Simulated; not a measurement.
# What RPBE and PBE-QIDH cost for CH7AlGeO

CH7AlGeO (SMILES [CH3][GeH]([OH])[AlH2]) has 11 atoms, and is taken here as neutral and with spin multiplicity 3, which need not be its ground state. A run at the PBE-QIDH/def2-TZVPP level (250 basis functions) took 9.5 s, on 4 threads of an Arm Neoverse V2. Every run below took under five minutes.

Neighbour distances include: Al–Ge 2.50 Å, Ge–O 1.80 Å, Ge–C 1.96 Å, Ge–H 1.55 Å. Single points, run with an electronic-structure code. Settings: unrestricted. Each run used 4 threads of an Arm Neoverse V2.
- RPBE-D4 (cc-pVDZ, 108 functions): 3.0 s; energy −2436.73690 hartree
- PBE-QIDH (def2-TZVPP, 250 functions; 16 frozen orbitals): 9.5 s; energy −2435.97571 hartree

No ratio is drawn from the two times, since the runs differ in settings.

Another geometry was used too. Neighbour distances include: Al–Ge 2.58 Å, Ge–O 1.74 Å, Ge–C 1.98 Å, Ge–H 1.65 Å. The geometry need not be a minimum. Single point with forces, computed with an electronic-structure code. Settings: aug-pcseg-2 (362 functions); restricted open-shell. r²SCAN0 took 1.8 min on 4 threads of an Arm Neoverse V2. Result: energy −2436.79126 hartree, dipole 3.35 D.

The PBE-QIDH/def2-TZVPP run was launched with `dft run in.yaml --threads 4 --pin off --events-out ev --progress --plain --max-ram 10444MiB`.

Each time is the wall time of a single run on a host shared with other jobs, which makes it rough. The program was a development build of December 2026, and later builds may differ in speed. Unless noted, its times include a search for a lower state from other starts. The results hold for the settings shown, and need not be converged.
